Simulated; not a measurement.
Timings for CH6AlMgN: HF and r²SCAN

CH6AlMgN has 10 atoms, and is taken here as neutral and with spin multiplicity 1. A run at the r²SCAN-D4/def2-SVP level (94 basis functions) took 1.9 s, on 2 threads of an Arm Neoverse V1. Every run below took under ten seconds.

Neighbour distances include: Mg–Al 3.04 Å, Al–N 1.74 Å, Mg–N 1.95 Å, Mg–C 2.10 Å. Single points, computed with an electronic-structure code. Each one ran with 2 threads of an Arm Neoverse V1.

Method     Basis                    Energy (hartree)  Wall time  Notes
r²SCAN-D4  def2-SVP (94 functions)  −538.66042        1.9 s      no search from other starts
HF         STO-3G (34 functions)    −530.77597        0.12 s

No cost ratio is given, since the runs differ in settings.

The r²SCAN-D4/def2-SVP run was launched with:
    dft run input.yaml --threads 2 --pin off --max-ram 4350MiB --events-out events.jsonl --progress --plain --runs-dir runs

Each time is the wall time of a single run on a host shared with other jobs, which makes it rough. The times of the program are those of a development build of December 2026. Unless noted, its times include a search for a lower state from other starts. Results belong to these settings; their convergence is not shown here.
